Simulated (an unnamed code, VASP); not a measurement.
# ThS2: results and run times by method

The system is a crystal of composition ThS2. A run at the HSE06 level (3 atoms, 4×4×4 k mesh) needed 12 s in the unnamed code, on 2 threads of an Intel Xeon 6975P-C (Granite Rapids).

Cell: 3 atoms, space group Fm-3m, edges of 4.720 Å, angles of 60°, 24.79 Å³ per atom. Single points with forces and stress, run with the unnamed code. Settings: no spin polarisation. Each run used 2 threads of an Intel Xeon 6975P-C (Granite Rapids).
- PBE (plane waves to 420 eV with PAW; 6×6×6 mesh): 0.56 s; gap 2.60 eV, pressure 0.0 GPa
- r²SCAN (plane waves to 500 eV with PAW; 6×6×6 mesh; also populations and fields on a grid): 1.7 s; gap 2.98 eV, pressure 0.2 GPa
- HSE06 (plane waves to 420 eV with PAW; 4×4×4 mesh; also populations and fields on a grid): 12 s; gap 3.36 eV, pressure −0.9 GPa

No ratio to PBE is drawn for r²SCAN or HSE06, since the runs differ in settings.

The cell is the same as above. Single points, run with VASP 6.6.1. Settings: no spin polarisation.
- PBE (plane waves to 500 eV with PAW (S, Th); 6×6×6 mesh; also fields on a grid): gap 2.58 eV, pressure 0.0 GPa
- r²SCAN (plane waves to 800 eV with PAW (S, Th); 6×6×6 mesh): gap 2.98 eV, pressure 0.1 GPa
- HSE06 (plane waves to 400 eV with PAW (S, Th); 4×4×4 mesh): gap 3.32 eV, pressure −0.9 GPa

The HSE06 (unnamed code) run was launched with `dft run input.yaml --threads 2 --pin off --max-ram 3072MiB --backend cpu --events-out ev --progress --plain --runs-dir out`.

Each time is the wall time of a single run on a shared host, where other jobs can slow it. The times of the unnamed code are those of a development build of December 2026. Gaps are read on the k mesh, which can miss the band edges. Results belong to these settings; their convergence is not shown here.
